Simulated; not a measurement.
# CH3FMoO2S: results and run times by method

CH3FMoO2S (SMILES C[O][Mo](=[O])([F])=[S]) has 9 atoms, and is taken here as neutral and with spin multiplicity 1. A run at the CCSD(T)/def2-TZVPP level (264 basis functions) finished in 9.1 min, on 4 threads of an Arm Neoverse V1. Every run below took under ten minutes.

Neighbour distances include: Mo–S 2.11 Å, Mo–F 1.85 Å, Mo–O 1.67 to 1.83 Å, C–O 1.41 Å. Single points, run with an electronic-structure code. Settings: core potential. Each one ran with 4 threads of an Arm Neoverse V1.

| Method | Basis | Energy (hartree) | Correlation energy (hartree) | HOMO–LUMO gap (eV) | Dipole (D) | Wall time | Notes |
| --- | --- | --- | --- | --- | --- | --- | --- |
| LDA | def2-TZVPP (264 functions) | −753.40533 | – | 3.02 | – | 1.8 s |  |
| revPBE-D4 | def2-TZVPP (264 functions) | −756.86678 | – | 3.04 | – | 2.9 s |  |
| B97M-V | def2-TZVPP (264 functions) | −756.75751 | – | 3.43 | – | 14 s |  |
| r²SCAN-D4 | def2-TZVPP (264 functions) | −756.82243 | – | 3.33 | 3.61 | 7.5 s | also forces |
| CAM-B3LYP-D4 | def2-TZVPP (264 functions) | −756.79232 | – | 7.26 | – | 5.5 s |  |
| HSE06-D4 | def2-TZVPP (264 functions) | −756.45140 | – | 4.17 | – | 4.7 s |  |
| PBE0-D4 | def2-TZVPP (264 functions) | −756.47180 | – | 4.94 | – | 4.3 s |  |
| PBE-QIDH | def2-TZVPP (264 functions) | −756.28241 | – | – | – | 11 s | 9 frozen orbitals |
| MP2 | def2-QZVPP (469 functions) | −755.92815 | −1.83223 | – | – | 34 s | 9 frozen orbitals |
| RPA@PBE | def2-TZVPP (264 functions) | −756.40868 | −2.44687 | – | – | 8.5 s | 9 frozen orbitals |
| CCSD(T) | def2-TZVPP (264 functions) | −755.78876 | −1.72272 | – | – | 9.1 min | 9 frozen orbitals |

At the same numerical settings on the same kind of machine, PBE-QIDH/def2-TZVPP took about 5.8 times as long as LDA/def2-TZVPP, RPA@PBE/def2-TZVPP about 4.7 times and CCSD(T)/def2-TZVPP about 300 times. No ratio to LDA/def2-TZVPP is drawn for r²SCAN-D4/def2-TZVPP or MP2/def2-QZVPP, since the runs differ in settings.

The CCSD(T)/def2-TZVPP run was launched with `dft run in.yaml --threads 4 --pin off --events-out ev --progress --plain --max-ram 11315MiB`.

Times are wall-clock times, each measured once on a shared host, where other jobs can slow it. The program was a development build of December 2026, and later builds may differ in speed. Unless noted, its times include a search for a lower state from other starts. Results belong to these settings; their convergence is not shown here.
